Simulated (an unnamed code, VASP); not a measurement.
# What r²SCAN cost for Ti4W4

The system is an interface cell of composition Ti4W4. A relaxation of the atoms and part of the cell at the r²SCAN level (8 atoms, 12×12×2 k mesh) finished in 11 min in the unnamed code, on 2 threads of an AMD EPYC 7R43 (Zen 3).

Cell: 8 atoms, edges of 2.732, 2.732 and 22.135 Å, angles of 70.8°, 70.8° and 109.5°. Single point with forces and stress, computed with VASP 6.6.1. Settings: plane waves to 400 eV with PAW (Ti_sv, W_sv); a 13×13×2 k mesh; no spin polarisation; PBEsol. Result: no gap, largest force 0.032 eV/Å.

Another structure of this composition, at the start: 8 atoms, edges of 2.841, 2.841 and 23.023 Å, angles of 90°, 60.4° and 120°. Relaxation of the atoms and part of the cell, computed with the unnamed code. Further output: populations and fields on a grid. Settings: plane waves to 500 eV with PAW; a 12×12×2 k mesh; no spin polarisation. r²SCAN took 11 min on 2 threads of an AMD EPYC 7R43 (Zen 3). Result: no gap.

The r²SCAN run was launched with `dft run input.yaml --threads 2 --pin off --max-ram 5120MiB --backend cpu --events-out ev --progress --plain --runs-dir out`.

Times are wall-clock times, each measured once on a host shared with other jobs, which makes it rough. The times of the unnamed code are those of a development build of December 2026. The results hold for the settings shown, and need not be converged.
